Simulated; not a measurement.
CuCd4 at 2 levels of theory: results, times and hardware

The system is a crystal of composition CuCd4. A run at the r²SCAN level (10 atoms, 6×6×6 k mesh) needed 1.7 min, on 1 thread of an Intel Xeon Platinum 8259CL (Cascade Lake). Every run below took under five minutes.

Cell: 10 atoms, space group P4/nbm, edges of 5.989, 5.989 and 5.992 Å, angles of 90°, 21.49 Å³ per atom. Single points with forces and stress, computed with an electronic-structure code. Settings: no spin polarisation. Each run used 1 thread of an Intel Xeon Platinum 8259CL (Cascade Lake).

Method  Basis        k mesh  Gap (eV)  Pressure (GPa)  Largest force (eV/Å)  Wall time
PBE     PAW, 420 eV  4×4×4   none      0.2             0.068                 24 s
r²SCAN  PAW, 500 eV  6×6×6   none      −2.6            0.050                 1.7 min

No cost ratio is given, since the runs differ in settings.

The r²SCAN run was launched with:
    dft run input.yaml --threads 1 --pin off --max-ram 2560MiB --backend cpu --events-out ev --progress --plain --runs-dir out

Times are wall-clock times, each measured once on a host shared with other jobs, which makes it rough. The times of the program are those of a development build of December 2026. The results hold for the settings shown, and need not be converged.
